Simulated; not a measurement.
# C4H5N3S at 2 levels of theory: results, times and hardware

C4H5N3S (SMILES C=NCc1cnsn1) has 13 atoms, and is taken here as neutral and with spin multiplicity 1. A run at the r²SCAN-D4/def2-SVP level (141 basis functions) needed 1.6 s, on 4 threads of an Arm Neoverse V2. Every run below took under ten seconds.

Neighbour distances: N–S 1.62 Å, C–N 1.25 to 1.44 Å, C–C 1.41 to 1.49 Å, C–H 1.07 to 1.10 Å. Single points, computed with an electronic-structure code. Each run used 4 threads of an Arm Neoverse V2.

| Method | Basis | Energy (hartree) | Wall time | Notes |
| --- | --- | --- | --- | --- |
| r²SCAN-D4 | def2-SVP (141 functions) | −717.25854 | 1.6 s | no search from other starts |
| HF | STO-3G (49 functions) | −706.84434 | 0.18 s |  |

No cost ratio is given, since the runs differ in settings.

The r²SCAN-D4/def2-SVP run was launched with `dft run input.yaml --threads 4 --pin off --max-ram 7830MiB --events-out events.jsonl --progress --plain --runs-dir runs`.

Each time is the wall time of a single run on a host shared with other jobs, which makes it rough. The times of the program are those of a development build of December 2026. Unless noted, its times include a search for a lower state from other starts. Results belong to these settings; their convergence is not shown here.
